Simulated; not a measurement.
C2H6F2N2W at 11 levels of theory: results, times and hardware

C2H6F2N2W (SMILES C[N]=[W]([F])([F])=[N]C) has 13 atoms, and is taken here as neutral and with spin multiplicity 1. A run at the CCSD(T)/def2-TZVPP level (326 basis functions) needed 24 s, on one NVIDIA H100 GPU and 2 threads of an AMD EPYC 7R13 (Zen 3).

Neighbour distances: W–F 1.88 Å, W–N 1.74 Å, C–N 1.42 Å, C–H 1.09 to 1.10 Å. Single points, run with an electronic-structure code. Settings: core potential. Each one ran with one NVIDIA H100 GPU and 2 threads of an AMD EPYC 7R13 (Zen 3).

Method     Basis                       Energy (hartree)  Correlation energy (hartree)  HOMO–LUMO gap (eV)  Dipole (D)  Wall time  Notes
BLYP-D4    def2-TZVPP (326 functions)  −456.39495        –                             4.08                –           6.5 s
revPBE-D4  def2-TZVPP (326 functions)  −456.44308        –                             4.16                –           4.8 s
B97M-V     def2-TZVPP (326 functions)  −456.36400        –                             4.54                –           4.7 s
r²SCAN-D4  def2-TZVPP (326 functions)  −456.31087        –                             4.50                2.90        6.5 s      also forces
BHLYP-D4   def2-TZVPP (326 functions)  −456.11799        –                             8.29                –           5.5 s
HSE06-D4   def2-TZVPP (326 functions)  −456.01187        –                             5.44                –           7.5 s
PBE0-D4    def2-TZVPP (326 functions)  −456.03081        –                             6.21                –           6.5 s
B2PLYP     def2-TZVPP (326 functions)  −456.08151        –                             –                   –           7.0 s      6 frozen orbitals
MP2        def2-QZVPP (603 functions)  −455.64276        −1.93994                      –                   –           11 s       6 frozen orbitals
RPA@PBE    def2-TZVPP (326 functions)  −456.20538        −2.62950                      –                   –           8.0 s      6 frozen orbitals
CCSD(T)    def2-TZVPP (326 functions)  −455.51278        −1.82887                      –                   –           24 s       6 frozen orbitals

No ratio to BLYP-D4/def2-TZVPP is drawn for the higher levels, because of different settings or a GPU on a shared host.

The CCSD(T)/def2-TZVPP run was launched with:
    dft run in.yaml --threads 2 --pin off --events-out ev --progress --plain --max-ram 32768MiB --backend cuda --devices 0, --max-vram 18GiB

Each time is the wall time of a single run on a host shared with other jobs, which makes it rough. Other jobs may have used the GPU too. The program was a development build of December 2026, and later builds may differ in speed. Unless noted, its times include a search for a lower state from other starts. Results belong to these settings; their convergence is not shown here.
